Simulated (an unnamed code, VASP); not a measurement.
# What PBEsol and r²SCAN cost for Ga3AlN4

The system is a periodic cell of composition Ga3AlN4. A run at the r²SCAN level (96 atoms, 1×1×1 shifted k mesh) needed 25 min in VASP, with 8 MPI ranks on an AMD EPYC 7R13 (Zen 3).

Cell: 96 atoms, space group P1, edges of 9.493, 10.962 and 10.282 Å, angles of 90°, 11.15 Å³ per atom. Single points with forces and stress, computed with VASP 6.6.1. Settings: a 1×1×1 shifted k mesh; no spin polarisation; symmetry off.

| Method | Basis | Gap (eV) | Pressure (GPa) | Largest force (eV/Å) | Wall time | Hardware |
| --- | --- | --- | --- | --- | --- | --- |
| PBEsol | PAW (Al, Ga_d, N), 700 eV | 3.36 | −0.3 | 0.014 | 10 min | 4 MPI ranks, Intel Xeon Platinum 8259CL (Cascade Lake) |
| r²SCAN | PAW (Al, Ga_d, N), 770 eV | 3.85 | 0.6 | 0.173 | 25 min | 8 MPI ranks, AMD EPYC 7R13 (Zen 3) |

No cost ratio is given, since the runs differ in hardware and settings. The time of r²SCAN includes a first step with PBE, which took 8.4 min.

The cell is the same as above. Single point with forces, populations and analysis of states, computed with the unnamed code. Settings: plane waves to 500 eV with PAW; a 1×1×1 shifted k mesh; no spin polarisation; symmetry off. r²SCAN result: gap 3.85 eV, largest force 0.080 eV/Å.

Each step of the r²SCAN (VASP) run was launched with `mpirun -np 8 vasp_std > vasp.out`.

Each time is the wall time of a single run on a host shared with other jobs, which makes it rough. Gaps are read on the k mesh, which can miss the band edges. The results hold for the settings shown, and need not be converged.
